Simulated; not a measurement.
# Timings for Ga2PF3: PBE, CCSD(T) and more

Ga2PF3 has 6 atoms, and is taken here as neutral and with spin multiplicity 1. A run at the CCSD(T)/def2-SVP level (124 basis functions) needed 16 s, on 4 threads of an Arm Neoverse V1, building on an earlier run. Every run below took under a minute.

Neighbour distances: Ga–Ga 2.73 Å, Ga–P 2.23 Å, Ga–F 1.75 to 1.99 Å. Single points, run with an electronic-structure code. Settings: no search from other starts; started from an earlier run. Each one ran with 4 threads of an Arm Neoverse V1.

| Method | Basis | Energy (hartree) | Correlation energy (hartree) | HOMO–LUMO gap (eV) | Wall time | Notes |
| --- | --- | --- | --- | --- | --- | --- |
| PBE-D4 | def2-TZVP (226 functions) | −4489.90823 | – | 3.05 | 2.5 s |  |
| B97M-V | def2-TZVP (226 functions) | −4489.97911 | – | 3.41 | 9.0 s |  |
| r²SCAN-D4 | def2-TZVP (226 functions) | −4490.75220 | – | 3.52 | 6.0 s |  |
| PBE0-D4 | def2-TZVP (226 functions) | −4489.99939 | – | 4.89 | 5.5 s |  |
| ωB97X-V | def2-TZVP (226 functions) | −4490.39478 | – | 8.99 | 11 s |  |
| MP2 | def2-TZVP (226 functions) | −4487.19286 | −1.32855 | – | 5.0 s | 26 frozen orbitals |
| RPA@PBE | def2-TZVP (226 functions) | −4487.72560 | −1.98491 | – | 7.0 s | 26 frozen orbitals |
| CCSD(T) | def2-SVP (124 functions) | −4485.97124 | −1.10340 | – | 16 s | 26 frozen orbitals |

No ratio to PBE-D4/def2-TZVP is drawn for the higher levels, because of different settings or a start from an earlier run.

The CCSD(T)/def2-SVP run was launched with `dft run in.yaml --threads 4 --pin off --events-out ev --progress --plain --max-ram 4787MiB`.

Each time is the wall time of a single run on a host shared with other jobs, which makes it rough. The times of the program are those of a development build of December 2026. The results hold for the settings shown, and need not be converged.
